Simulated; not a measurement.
# What PBE and B3LYP cost for Si4O8

Si4O8 has 12 atoms, and is taken here with a charge of +1 and with spin multiplicity 2. A run at the B3LYP-D4/def2-TZVP level (396 basis functions) took 59 s, on 4 threads of an Arm Neoverse V1, building on an earlier run. Every run below took under five minutes.

Neighbour distances: Si–Si 2.39 Å, Si–O 1.53 to 1.71 Å. Single points, run with an electronic-structure code. Settings: def2-TZVP (396 functions); unrestricted; no search from other starts. Each one ran with 4 threads of an Arm Neoverse V1.

| Method | Energy (hartree) | Wall time | Notes |
| --- | --- | --- | --- |
| PBE-D4 | −1759.02349 | 19 s | started from an earlier run |
| B3LYP-D4 | −1760.26482 | 59 s | started from an earlier run |
| PBE0-D4 | −1759.05590 | 80 s |  |

No ratio to PBE-D4 is drawn for B3LYP-D4 or PBE0-D4, because of different settings or a start from an earlier run.

The B3LYP-D4 run was launched with `dft run in.yaml --threads 4 --pin off --events-out ev --progress --plain --max-ram 6963MiB`.

Times are wall-clock times, each measured once on a host shared with other jobs, which makes it rough. The program was a development build of December 2026, and later builds may differ in speed. The results hold for the settings shown, and need not be converged.
